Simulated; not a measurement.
# Timings for SiPNH2O: HF and r²SCAN

SiPNH2O (SMILES N=P[SiH]=O) has 6 atoms, and is taken here as neutral and with spin multiplicity 1. A run at the r²SCAN-D4/def2-SVP level (74 basis functions) took 3.6 s, on 1 thread of an AMD EPYC (Zen 3).

Neighbour distances include: Si–P 2.31 Å, P–N 1.55 Å, Si–O 1.51 Å, Si–H 1.46 Å. Single points, computed with an electronic-structure code. Each one ran with 1 thread of an AMD EPYC (Zen 3).
- r²SCAN-D4 (def2-SVP, 74 functions; no search from other starts): 3.6 s; energy −761.55288 hartree
- HF (STO-3G, 30 functions): 0.48 s; energy −751.11409 hartree

No ratio is drawn from the two times, since the runs differ in settings.

The r²SCAN-D4/def2-SVP run was launched with `dft run input.yaml --threads 1 --pin off --max-ram 2610MiB --events-out events.jsonl --progress --plain --runs-dir runs`.

Times are wall-clock times, each measured once on a host shared with other jobs, which makes it rough. The program was a development build of December 2026, and later builds may differ in speed. Unless noted, its times include a search for a lower state from other starts. Results belong to these settings; their convergence is not shown here.
